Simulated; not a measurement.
# C6H10Cl: results and run times by method

C6H10Cl (SMILES C[C+](C)C=CCCl) has 17 atoms, and is taken here with a charge of +1 and with spin multiplicity 1. A run at the CCSD(T)/def2-SVP level (152 basis functions) took 38 s, on 4 threads of an Arm Neoverse V2.

Neighbour distances: C–Cl 1.77 Å, C–C 1.37 to 1.49 Å, C–H 1.09 to 1.11 Å. Single points, computed with an electronic-structure code. Each one ran with 4 threads of an Arm Neoverse V2.
- MP2 (def2-TZVPP, 368 functions; 11 frozen orbitals): 11 s; energy −693.51468 hartree, correlation energy −1.15964 hartree
- CCSD(T) (def2-SVP, 152 functions; 11 frozen orbitals): 38 s; energy −692.98906 hartree, correlation energy −1.04884 hartree

No cost ratio is given, since the runs differ in settings.

Another geometry was used too. Neighbour distances: C–Cl 1.78 Å, C–C 1.36 to 1.47 Å, C–H 1.08 to 1.10 Å. Single point, run with an electronic-structure code. Settings: def2-SVP (152 functions); no search from other starts. r²SCAN-D4 took 1.9 s on 4 threads of an Arm Neoverse V2. Result: energy −694.06786 hartree.

The CCSD(T)/def2-SVP run was launched with `dft run input.yaml --threads 4 --pin off --max-ram 7830MiB --events-out events.jsonl --progress --plain --runs-dir runs`.

Times are wall-clock times, each measured once on a host shared with other jobs, which makes it rough. The times of the program are those of a development build of December 2026. Unless noted, its times include a search for a lower state from other starts. The results hold for the settings shown, and need not be converged.
